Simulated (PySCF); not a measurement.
# CH4BClO: results and run times by method

The system is CH4BClO in a periodic box. A run at the G₀W₀@PBE0 level (8 atoms, 1×1×1 k mesh) took 35 s in PySCF, on 2 threads of an Arm Neoverse N1, building on an earlier run. Every run below took under a minute.

Cell: 8 atoms, edges of 11.000, 14.000 and 11.000 Å, angles of 90°. Single points, computed with PySCF 2.14.0. Settings: Gaussian basis 6-31g* (all-electron); a 1×1×1 k mesh; no spin polarisation; integrals read from an earlier run. Each run used 2 threads of an Arm Neoverse N1.
- RPA@PBE (8 frozen bands; time includes a second solve with a finite-size correction): 37 s; correlation energy −2.759 eV/atom
- G₀W₀@PBE0 (8 frozen bands): 35 s; gap 13.40 eV

No ratio is drawn from the two times, because of a start from an earlier run. The 13.40 eV of G₀W₀@PBE0 is a quasiparticle gap; its starting point has 8.86 eV.

The G₀W₀@PBE0 run was launched with `OMP_NUM_THREADS=2 python -u run.py > log`.

Times are wall-clock times, each measured once on a host shared with other jobs, which makes it rough. Gaps lie between the cell's highest filled and lowest empty level on the k mesh. Results belong to these settings; their convergence is not shown here.
